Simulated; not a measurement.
# How long does CCSD(T) take for ScF?

ScF (SMILES [F][Sc]) has 2 atoms, and is taken here as neutral and with spin multiplicity 1. A run at the CCSD(T)/def2-QZVPP level (150 basis functions) finished in 12 s, on 2 threads of an AMD EPYC 7R13 (Zen 3).

Neighbour distances: Sc–F 1.78 Å. Single points, run with an electronic-structure code. Each one ran with 2 threads of an AMD EPYC 7R13 (Zen 3).

| Method | Basis | Energy (hartree) | Correlation energy (hartree) | HOMO–LUMO gap (eV) | Dipole (D) | Wall time | Notes |
| --- | --- | --- | --- | --- | --- | --- | --- |
| BLYP-D4 | def2-TZVPP (95 functions) | −860.62483 | – | – | – | 7.0 s |  |
| revPBE-D4 | def2-TZVPP (95 functions) | −860.47079 | – | – | – | 6.0 s |  |
| B97M-V | def2-TZVPP (95 functions) | −860.36738 | – | 0.17 | – | 20 s |  |
| r²SCAN-D4 | def2-TZVPP (95 functions) | −860.51734 | – | 0.24 | 1.78 | 13 s | also forces |
| HSE06-D4 | def2-TZVPP (95 functions) | −860.30282 | – | 1.41 | – | 1.4 s |  |
| PBE0-D4 | def2-TZVPP (95 functions) | −860.31519 | – | 2.20 | – | 1.2 s |  |
| r²SCANh-D4 | def2-TZVPP (95 functions) | −860.50623 | – | 1.10 | – | 6.5 s |  |
| B2PLYP | def2-TZVPP (95 functions) | −860.39643 | – | – | – | 1.8 s | 6 frozen orbitals |
| CCSD(T) | def2-TZVPP (95 functions) | −859.84502 | −0.56377 | – | – | 4.2 s | 6 frozen orbitals |
| CCSD(T) | def2-QZVPP (150 functions) | −859.93261 | −0.63295 | – | – | 12 s | 6 frozen orbitals |

No ratio to BLYP-D4/def2-TZVPP is drawn for the higher levels, because of different settings or possibly different loads on the hosts.

Neighbour distances at the start: Sc–F 1.78 Å. Geometry optimisations, run with an electronic-structure code. Settings: def2-TZVPP (95 functions). Each run used 2 threads of an Intel Xeon Platinum 8259CL (Cascade Lake).

| Method | Energy (hartree) | Dipole (D) | Wall time | Notes |
| --- | --- | --- | --- | --- |
| PBE-D4 | −860.28875 | 1.76 | 12 s |  |
| r²SCAN-D4 | −860.51735 | 1.81 | 29 s |  |
| B3LYP-D4 | −860.62527 | 2.16 | 6.3 s |  |
| B2PLYP | −860.39648 | – | 14 s | 6 frozen orbitals |

No ratio to PBE-D4 is drawn for r²SCAN-D4, B3LYP-D4 or B2PLYP, because of possibly different numbers of steps.

The CCSD(T)/def2-QZVPP run was launched with `dft run in.yaml --threads 2 --pin off --events-out ev --progress --plain --max-ram 20480MiB --backend cpu`.

Times are wall-clock times, each measured once on a host shared with other jobs, which makes it rough. The times of the program are those of a development build of December 2026. Unless noted, its times include a search for a lower state from other starts. Results belong to these settings; their convergence is not shown here.
